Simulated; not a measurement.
# How long does CCSD(T) take for CH2ClF3GeO?

CH2ClF3GeO (SMILES FC(F)(F)[O][GeH2][Cl]) has 9 atoms, and is taken here as neutral and with spin multiplicity 1. A run at the CCSD(T)/def2-TZVPP level (273 basis functions) took 4.8 s, on one NVIDIA H100 GPU and 2 threads of an AMD EPYC 7R13 (Zen 3).

Neighbour distances include: Ge–Cl 2.13 Å, Ge–O 1.80 Å, C–F 1.33 to 1.35 Å, C–O 1.33 Å. Single points, run with an electronic-structure code. Each one ran with one NVIDIA H100 GPU and 2 threads of an AMD EPYC 7R13 (Zen 3).

| Method | Basis | Energy (hartree) | Correlation energy (hartree) | HOMO–LUMO gap (eV) | Dipole (D) | Wall time | Notes |
| --- | --- | --- | --- | --- | --- | --- | --- |
| PBE-D4 | def2-TZVPP (273 functions) | −2950.64570 | – | 6.48 | 2.84 | 1.9 s | also forces |
| r²SCAN-D4 | def2-TZVPP (273 functions) | −2951.33658 | – | 7.20 | 2.94 | 2.3 s | also forces |
| PBE0-D4 | def2-TZVPP (273 functions) | −2950.73577 | – | 8.89 | – | 1.9 s |  |
| ωB97M-V | def2-TZVPP (273 functions) | −2951.31190 | – | 13.10 | 3.03 | 3.2 s | also forces |
| ωB97X-V | def2-TZVPP (273 functions) | −2951.15667 | – | 13.49 | – | 2.2 s |  |
| B2PLYP | def2-TZVPP (273 functions) | −2950.81311 | – | – | – | 2.2 s | 19 frozen orbitals |
| MP2 | def2-QZVPP (504 functions) | −2949.39233 | −1.95114 | – | – | 3.9 s | 19 frozen orbitals |
| CCSD(T) | def2-TZVPP (273 functions) | −2949.01157 | −1.64327 | – | – | 4.8 s | 19 frozen orbitals |

No ratio to PBE-D4/def2-TZVPP is drawn for the higher levels, because of different settings or a GPU on a shared host.

The CCSD(T)/def2-TZVPP run was launched with `dft run in.yaml --threads 2 --pin off --events-out ev --progress --plain --max-ram 22528MiB --backend cuda --devices 0, --max-vram 18GiB`.

Times are wall-clock times, each measured once on a shared host, where other jobs can slow it. Other jobs may have used the GPU too. The times of the program are those of a development build of December 2026. Unless noted, its times include a search for a lower state from other starts. The results hold for the settings shown, and need not be converged.
